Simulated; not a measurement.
# What PBE and RPA@PBE cost for CH3GeNS

CH3GeNS has 7 atoms, and is taken here as neutral and with spin multiplicity 3, which need not be its ground state. A run at the RPA@PBE/def2-SVP level (93 basis functions) finished in 13 s, on 2 threads of an AMD EPYC 7R13 (Zen 3). Every run below took under five minutes.

Neighbour distances: Ge–N 1.83 Å, C–S 1.59 Å, C–N 1.21 Å, Ge–H 1.55 Å. Single points, computed with an electronic-structure code. Settings: def2-TZVP (165 functions); unrestricted; no search from other starts. Hardware for each run: 4 threads of an Intel Xeon at 2.5 GHz.

| Method | Energy (hartree) | Wall time | Notes |
| --- | --- | --- | --- |
| PBE-D4 | −2569.15478 | 22 s | started from an earlier run |
| r²SCAN-D4 | −2569.66104 | 43 s | started from an earlier run |
| PBE0-D4 | −2569.23728 | 72 s |  |

No ratio to PBE-D4 is drawn for r²SCAN-D4 or PBE0-D4, because of different settings or a start from an earlier run.

Another geometry was used too. Neighbour distances: Ge–N 2.05 Å, C–S 1.76 Å, C–N 1.33 Å, Ge–H 1.71 to 1.72 Å. The geometry need not be a minimum. Single point, run with an electronic-structure code. Settings: def2-SVP (93 functions); unrestricted. RPA@PBE (16 frozen orbitals) took 13 s on 2 threads of an AMD EPYC 7R13 (Zen 3). Result: energy −2567.24526 hartree, correlation energy −1.03622 hartree.

The RPA@PBE/def2-SVP run was launched with `dft run in.yaml --threads 2 --pin off --events-out ev --progress --plain --max-ram 32768MiB --backend cpu`.

Times are wall-clock times, each measured once on a shared host, where other jobs can slow it. The times of the program are those of a development build of December 2026. Unless noted, its times include a search for a lower state from other starts. Results belong to these settings; their convergence is not shown here.
